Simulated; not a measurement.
# What r²SCAN and CCSD(T) cost for BSiH2F2

BSiH2F2 (SMILES FB[SiH]F) has 6 atoms, and is taken here as neutral and with spin multiplicity 2. A run at the CCSD(T)/def2-SVP level (70 basis functions) finished in 6.9 s, on 2 threads of an Intel Xeon Platinum 8259CL (Cascade Lake). Every run below took under ten seconds.

Neighbour distances include: Si–F 1.62 Å, B–Si 1.97 Å, B–F 1.33 Å, Si–H 1.48 Å. Single points, computed with an electronic-structure code. Settings: unrestricted. Hardware for each run: 2 threads of an Intel Xeon Platinum 8259CL (Cascade Lake).
- MP2 (def2-TZVPP, 163 functions; 8 frozen orbitals): 3.9 s; energy −514.51978 hartree, correlation energy −0.69214 hartree
- CCSD(T) (def2-SVP, 70 functions; 8 frozen orbitals): 6.9 s; energy −514.00215 hartree, correlation energy −0.56834 hartree

No ratio is drawn from the two times, since the runs differ in settings.

Another geometry was used too. Neighbour distances include: Si–F 1.63 Å, B–Si 1.89 Å, B–F 1.35 Å, Si–H 1.45 Å. Single point, run with an electronic-structure code. Settings: def2-SVP (70 functions); unrestricted; no search from other starts. r²SCAN-D4 took 2.0 s on 2 threads of an Intel Xeon Platinum 8259CL (Cascade Lake). Result: energy −514.86743 hartree.

The CCSD(T)/def2-SVP run was launched with `dft run input.yaml --threads 2 --pin off --max-ram 4350MiB --events-out events.jsonl --progress --plain --runs-dir runs`.

Times are wall-clock times, each measured once on a shared host, where other jobs can slow it. The program was a development build of December 2026, and later builds may differ in speed. Unless noted, its times include a search for a lower state from other starts. Results belong to these settings; their convergence is not shown here.
